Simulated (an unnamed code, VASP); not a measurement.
# Timings for Ba2ScOsO6: PBE and r²SCAN

The system is a crystal of composition Ba2ScOsO6. A run at the r²SCAN level (10 atoms, 5×5×5 k mesh) needed 12 min in VASP, with 1 MPI rank on an Intel Xeon.

Cell: 10 atoms, space group Fm-3m, edges of 5.797 Å, angles of 60°, 13.78 Å³ per atom. Single point with forces, stress, Bader charges, populations and fields on a grid, run with the unnamed code. Settings: plane waves to 420 eV with PAW; a 6×6×6 k mesh; spin-polarised PBE. Result: no gap, pressure 0.7 GPa, largest force 0.010 eV/Å, net moment 2.85 μB.

Another cell: 10 atoms, space group Fm-3m, edges of 5.763 Å, angles of 60°, 13.53 Å³ per atom. Single point with forces, stress, populations and fields on a grid, run with VASP 6.6.1. Settings: plane waves to 660 eV with PAW (Ba_sv, O, Os, Sc_sv); a 5×5×5 k mesh; spin-polarised. r²SCAN took 12 min with 1 MPI rank on an Intel Xeon. Result: gap 0.48 eV, pressure 4.1 GPa, largest force 0.797 eV/Å, net moment 3.00 μB.

The forces show that the atoms are well away from equilibrium. The time of r²SCAN includes a first step with PBE, which took 4.8 min.

Each step of the r²SCAN run was launched with `mpirun -np 1 vasp_std > vasp.out`.

Times are wall-clock times, each measured once on a shared host, where other jobs can slow it. The unnamed code was a development build of December 2026. Gaps are read on the k mesh, which can miss the band edges. Results belong to these settings; their convergence is not shown here.
